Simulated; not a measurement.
# C4H4F2O2S: results and run times by method

C4H4F2O2S (SMILES O=S1(=O)CC=C1C(F)F) has 13 atoms, and is taken here as neutral and with spin multiplicity 1. A run at the r²SCAN-D4/def2-SVP level (150 basis functions) took 2.8 s, on 4 threads of an Arm Neoverse V1. Every run below took under ten seconds.

Neighbour distances include: S–O 1.43 Å, C–S 1.83 to 1.86 Å, C–F 1.36 Å, C–C 1.33 to 1.49 Å. Single points, run with an electronic-structure code. Hardware for each run: 4 threads of an Arm Neoverse V1.

| Method | Basis | Energy (hartree) | Wall time | Notes |
| --- | --- | --- | --- | --- |
| r²SCAN-D4 | def2-SVP (150 functions) | −902.25053 | 2.8 s | no search from other starts |
| HF | STO-3G (53 functions) | −888.42982 | 0.37 s |  |

No ratio is drawn from the two times, since the runs differ in settings.

The r²SCAN-D4/def2-SVP run was launched with `dft run input.yaml --threads 4 --pin off --max-ram 7830MiB --events-out events.jsonl --progress --plain --runs-dir runs`.

Each time is the wall time of a single run on a shared host, where other jobs can slow it. The times of the program are those of a development build of December 2026. Unless noted, its times include a search for a lower state from other starts. Results belong to these settings; their convergence is not shown here.
